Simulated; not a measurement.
# HfH3 at 2 levels of theory: results, times and hardware

The system is a crystal of composition HfH3. A relaxation of cell and atoms at the r²SCAN level (4 atoms, 16×16×16 k mesh) needed 80 s, on 1 thread of an Arm Neoverse N1. Every run below took under five minutes.

Starting cell: 4 atoms, space group Pm-3m, edges of 3.085 Å, angles of 90°, 7.34 Å³ per atom. Relaxations of cell and atoms, computed with an electronic-structure code. Settings: a 16×16×16 k mesh; no spin polarisation.

| Method | Basis | Relaxed volume (Å³/atom) | Gap (eV) | Wall time | Hardware | Notes |
| --- | --- | --- | --- | --- | --- | --- |
| PBE | PAW, 420 eV | 7.38 | none | 50 s | 1 thread, AMD EPYC (Zen 3) | also fields on a grid |
| r²SCAN | PAW, 500 eV | 7.26 | none | 80 s | 1 thread, Arm Neoverse N1 |  |

No ratio is drawn from the two times, since the runs differ in hardware and settings.

The r²SCAN run was launched with `dft run input.yaml --threads 1 --pin off --max-ram 3072MiB --backend cpu --events-out ev --progress --plain --runs-dir out`.

Each time is the wall time of a single run on a host shared with other jobs, which makes it rough. The times of the program are those of a development build of December 2026. Results belong to these settings; their convergence is not shown here.
